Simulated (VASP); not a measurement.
# CoAl15N16 at 2 levels of theory: results, times and hardware

The system is a supercell of composition CoAl15N16. A run at the HSE06 level (32 atoms, 2×2×2 k mesh) took 11 min in VASP, with 4 MPI ranks on an Intel Xeon 6975P-C (Granite Rapids).

Cell: 32 atoms, edges of 6.220, 6.220 and 9.960 Å, angles of 90°, 90° and 120°, 10.43 Å³ per atom. Single points with forces, stress and populations, computed with VASP 6.6.1. Settings: plane waves to 450 eV with PAW (Al, Co, N); spin-polarised; symmetry off. Each one ran with 4 MPI ranks on an Intel Xeon 6975P-C (Granite Rapids).
- PBEsol+U (3×3×2 mesh; U = 4 eV on Co): 5.1 min; gap 1.30 eV, largest force 0.027 eV/Å, net moment 4.00 μB
- HSE06 (2×2×2 mesh; PRECFOCK = Fast; NKRED = 2; total moment held): 11 min; largest force 0.332 eV/Å, net moment 4.00 μB

No cost ratio is given, since the runs differ in settings. The time of HSE06 includes a first step with PBE, which took 3.3 min. A busy host probably lengthened the run of HSE06.

Each step of the HSE06 run was launched with `mpirun -np 4 vasp_std > vasp.out`.

Times are wall-clock times, each measured once on a shared host, where other jobs can slow it. Gaps lie between the cell's highest filled and lowest empty level on the k mesh. The results hold for the settings shown, and need not be converged.
